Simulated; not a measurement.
# What PBE and PBE0 cost for Li20

Li20 has 20 atoms, and is taken here with a charge of +1 and with spin multiplicity 2. A run at the PBE0/def2-TZVP level (280 basis functions) took 1.7 min, on 4 threads of an Arm Neoverse N1, building on an earlier run.

Neighbour distances: Li–Li 2.71 to 3.19 Å. Single points, computed with an electronic-structure code. Settings: def2-TZVP (280 functions); unrestricted; no search from other starts; started from an earlier run. Each run used 4 threads of an Arm Neoverse N1.
- PBE: 27 s; energy −149.90413 hartree
- PBE0: 1.7 min; energy −149.97729 hartree

No ratio is drawn from the two times, because of a start from an earlier run.

The PBE0 run was launched with `dft run in.yaml --threads 4 --pin off --events-out ev --progress --plain --max-ram 8704MiB`.

Times are wall-clock times, each measured once on a shared host, where other jobs can slow it. The program was a development build of December 2026, and later builds may differ in speed. Results belong to these settings; their convergence is not shown here.
